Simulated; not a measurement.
# Timings for BSi2H7Se: LDA, CCSD(T) and more

BSi2H7Se (SMILES [SiH3][SiH2]B[SeH]) has 11 atoms, and is taken here as neutral and with spin multiplicity 1. A run at the CCSD(T)/def2-TZVPP level (261 basis functions) finished in 3.4 min, on 4 threads of an Arm Neoverse V1. Every run below took under five minutes.

Neighbour distances include: B–Se 1.90 Å, Si–Si 2.35 Å, B–Si 1.99 Å, Se–H 1.47 Å. Single points, run with an electronic-structure code. Each one ran with 4 threads of an Arm Neoverse V1.

| Method | Basis | Energy (hartree) | Correlation energy (hartree) | HOMO–LUMO gap (eV) | Dipole (D) | Wall time | Notes |
| --- | --- | --- | --- | --- | --- | --- | --- |
| LDA | def2-TZVPP (261 functions) | −3003.53444 | – | 3.72 | – | 1.4 s |  |
| BLYP-D4 | def2-TZVPP (261 functions) | −3009.64523 | – | 3.85 | – | 2.5 s |  |
| B97M-V | def2-TZVPP (261 functions) | −3009.05278 | – | 4.29 | – | 12 s |  |
| r²SCAN-D4 | def2-TZVPP (261 functions) | −3009.54143 | – | 4.25 | 0.58 | 6.0 s | also forces |
| HSE06-D4 | def2-TZVPP (261 functions) | −3009.04957 | – | 4.94 | – | 4.6 s |  |
| LC-ωPBE | def2-TZVPP (261 functions) | −3009.09033 | – | 10.35 | – | 3.5 s |  |
| PBE0-D4 | def2-TZVPP (261 functions) | −3009.06295 | – | 5.70 | – | 4.2 s |  |
| B2PLYP | def2-TZVPP (261 functions) | −3008.96649 | – | – | – | 7.0 s | 20 frozen orbitals |
| MP2 | def2-QZVPP (496 functions) | −3007.52563 | −0.96008 | – | – | 29 s | 20 frozen orbitals |
| RPA@PBE | def2-TZVPP (261 functions) | −3007.57117 | −1.13671 | – | – | 6.0 s | 20 frozen orbitals |
| CCSD(T) | def2-TZVPP (261 functions) | −3007.22038 | −0.72086 | – | – | 3.4 min | 20 frozen orbitals |

On like hardware and at like settings, B2PLYP/def2-TZVPP took about 4.8 times as long as LDA/def2-TZVPP, RPA@PBE/def2-TZVPP about 4.1 times and CCSD(T)/def2-TZVPP about 140 times. No ratio to LDA/def2-TZVPP is drawn for r²SCAN-D4/def2-TZVPP or MP2/def2-QZVPP, since the runs differ in settings.

The CCSD(T)/def2-TZVPP run was launched with `dft run in.yaml --threads 4 --pin off --events-out ev --progress --plain --max-ram 10444MiB`.

Times are wall-clock times, each measured once on a host shared with other jobs, which makes it rough. The program was a development build of December 2026, and later builds may differ in speed. Unless noted, its times include a search for a lower state from other starts. The results hold for the settings shown, and need not be converged.
